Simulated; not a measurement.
# Timings for SiNH3O: HF and r²SCAN

SiNH3O has 6 atoms, and is taken here with a charge of −1 and with spin multiplicity 2. A run at the r²SCAN-D4/def2-SVPD level (91 basis functions) took 1.6 s, on 2 threads of an Arm Neoverse V2.

Neighbour distances: Si–N 1.64 Å, Si–H 1.49 Å, O–H 0.96 Å, N–H 1.02 Å. No bond of normal length joins SiNH2 and HO, which come within 1.72 Å. Single points, run with an electronic-structure code. Settings: unrestricted. Each one ran with 2 threads of an Arm Neoverse V2.

| Method | Basis | Energy (hartree) | Wall time | Notes |
| --- | --- | --- | --- | --- |
| r²SCAN-D4 | def2-SVPD (91 functions) | −420.92906 | 1.6 s | no search from other starts |
| HF | STO-3G (22 functions) | −414.53415 | 0.24 s |  |

No ratio is drawn from the two times, since the runs differ in settings. ⟨S²⟩ of the unrestricted determinant reaches 1.12, against 0.75 for a pure spin state.

The r²SCAN-D4/def2-SVPD run was launched with `dft run input.yaml --threads 2 --pin off --max-ram 4350MiB --events-out events.jsonl --progress --plain --runs-dir runs`.

Times are wall-clock times, each measured once on a shared host, where other jobs can slow it. The times of the program are those of a development build of December 2026. Unless noted, its times include a search for a lower state from other starts. The results hold for the settings shown, and need not be converged.
